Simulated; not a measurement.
# The cost of calculations on C2H5FOSi

C2H5FOSi (SMILES CC1O[SiH]1F) has 10 atoms, and is taken here as neutral and with spin multiplicity 1. A run at the CCSD(T)/def2-TZVPP level (236 basis functions) took 1.9 min, on 4 threads of an Arm Neoverse V1. Every run below took under five minutes.

Neighbour distances include: Si–F 1.59 Å, Si–O 1.63 Å, Si–C 1.80 Å, C–O 1.51 Å. Single points, run with an electronic-structure code. Each run used 4 threads of an Arm Neoverse V1.

| Method | Basis | Energy (hartree) | Correlation energy (hartree) | HOMO–LUMO gap (eV) | Dipole (D) | Wall time | Notes |
| --- | --- | --- | --- | --- | --- | --- | --- |
| PBE-D4 | def2-TZVPP (236 functions) | −543.52801 | – | 5.54 | 1.70 | 2.0 s | also forces |
| r²SCAN-D4 | def2-TZVPP (236 functions) | −543.80468 | – | 6.11 | 1.77 | 3.9 s | also forces |
| PBE0-D4 | def2-TZVPP (236 functions) | −543.56355 | – | 7.71 | – | 2.4 s |  |
| ωB97M-V | def2-TZVPP (236 functions) | −543.84795 | – | 11.66 | 1.89 | 9.0 s | also forces |
| ωB97X-V | def2-TZVPP (236 functions) | −543.82550 | – | 12.11 | – | 6.5 s |  |
| B2PLYP | def2-TZVPP (236 functions) | −543.66075 | – | – | – | 4.5 s | 9 frozen orbitals |
| MP2 | def2-QZVPP (448 functions) | −543.08933 | −1.01625 | – | – | 18 s | 9 frozen orbitals |
| CCSD(T) | def2-TZVPP (236 functions) | −543.05725 | −1.00582 | – | – | 1.9 min | 9 frozen orbitals |

At the same numerical settings on the same kind of machine, r²SCAN-D4/def2-TZVPP took about 2.0 times as long as PBE-D4/def2-TZVPP, and ωB97M-V/def2-TZVPP about 4.5 times. No ratio to PBE-D4/def2-TZVPP is drawn for the other higher levels, since the runs differ in settings.

The CCSD(T)/def2-TZVPP run was launched with `dft run in.yaml --threads 4 --pin off --events-out ev --progress --plain --max-ram 10444MiB`.

Times are wall-clock times, each measured once on a host shared with other jobs, which makes it rough. The times of the program are those of a development build of December 2026. Unless noted, its times include a search for a lower state from other starts. The results hold for the settings shown, and need not be converged.
